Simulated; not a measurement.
# Timings for BGeSiH7S: MP2 and CCSD(T)

BGeSiH7S (SMILES [SiH3][GeH]1[BH2-][SH+]1) has 11 atoms, and is taken here as neutral and with spin multiplicity 1. A run at the CCSD(T)/def2-SVP level (117 basis functions) finished in 29 s, on 2 threads of an AMD EPYC (Zen 3). Every run below took under a minute.

Neighbour distances include: Ge–S 2.47 Å, Ge–Si 2.41 Å, B–Ge 2.07 Å, B–S 2.00 Å. Single points, computed with an electronic-structure code. Hardware for each run: 2 threads of an AMD EPYC (Zen 3).
- MP2 (def2-TZVPP, 261 functions; 20 frozen orbitals): 21 s; energy −2791.29954 hartree, correlation energy −0.68789 hartree
- CCSD(T) (def2-SVP, 117 functions; 20 frozen orbitals): 29 s; energy −2790.72323 hartree, correlation energy −0.64456 hartree

No cost ratio is given, since the runs differ in settings.

The CCSD(T)/def2-SVP run was launched with `dft run input.yaml --threads 2 --pin off --max-ram 5220MiB --events-out events.jsonl --progress --plain --runs-dir runs`.

Times are wall-clock times, each measured once on a host shared with other jobs, which makes it rough. The times of the program are those of a development build of December 2026. Unless noted, its times include a search for a lower state from other starts. Results belong to these settings; their convergence is not shown here.
